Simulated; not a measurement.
The cost of calculations on SiN2H3

SiN2H3 (SMILES N[NH+]=[Si]) has 6 atoms, and is taken here with a charge of +1 and with spin multiplicity 1. A run at the r²SCAN-D4/def2-SVP level (61 basis functions) needed 3.0 s, on 1 thread of an Intel Xeon at 2.5 GHz (Skylake/Cascade Lake). Every run below took under ten seconds.

Neighbour distances: Si–N 1.69 Å, N–N 1.39 Å, N–H 1.01 to 1.02 Å. Single points, computed with an electronic-structure code. Each one ran with 1 thread of an Intel Xeon at 2.5 GHz (Skylake/Cascade Lake).

Method     Basis                    Energy (hartree)  HOMO–LUMO gap (eV)  Wall time  Notes
r²SCAN-D4  def2-SVP (61 functions)  −400.19105        1.56                3.0 s      no search from other starts
HF         STO-3G (22 functions)    −394.59748        –                   0.84 s

No ratio is drawn from the two times, since the runs differ in settings.

The r²SCAN-D4/def2-SVP run was launched with:
    dft run input.yaml --threads 1 --pin off --max-ram 2610MiB --events-out events.jsonl --progress --plain --runs-dir runs

Each time is the wall time of a single run on a shared host, where other jobs can slow it. The times of the program are those of a development build of December 2026. Unless noted, its times include a search for a lower state from other starts. Results belong to these settings; their convergence is not shown here.
